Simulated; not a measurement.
# Timings for C4H6Mg: HF and r²SCAN

C4H6Mg has 11 atoms, and is taken here as neutral and with spin multiplicity 1. A run at the r²SCAN-D4/def2-SVP level (104 basis functions) finished in 1.9 s, on 2 threads of an Intel Xeon at 2.7 GHz. Every run below took under ten seconds.

Neighbour distances: Mg–C 2.25 to 2.61 Å, C–C 1.39 to 1.53 Å, Mg–H 1.90 Å, C–H 1.08 to 1.21 Å. Single points, computed with an electronic-structure code. Hardware for each run: 2 threads of an Intel Xeon at 2.7 GHz.

| Method | Basis | Energy (hartree) | Wall time | Notes |
| --- | --- | --- | --- | --- |
| r²SCAN-D4 | def2-SVP (104 functions) | −355.68974 | 1.9 s | no search from other starts |
| HF | STO-3G (35 functions) | −350.00406 | 0.27 s |  |

No cost ratio is given, since the runs differ in settings.

The r²SCAN-D4/def2-SVP run was launched with `dft run input.yaml --threads 2 --pin off --max-ram 4350MiB --events-out events.jsonl --progress --plain --runs-dir runs`.

Times are wall-clock times, each measured once on a shared host, where other jobs can slow it. The times of the program are those of a development build of December 2026. Unless noted, its times include a search for a lower state from other starts. The results hold for the settings shown, and need not be converged.
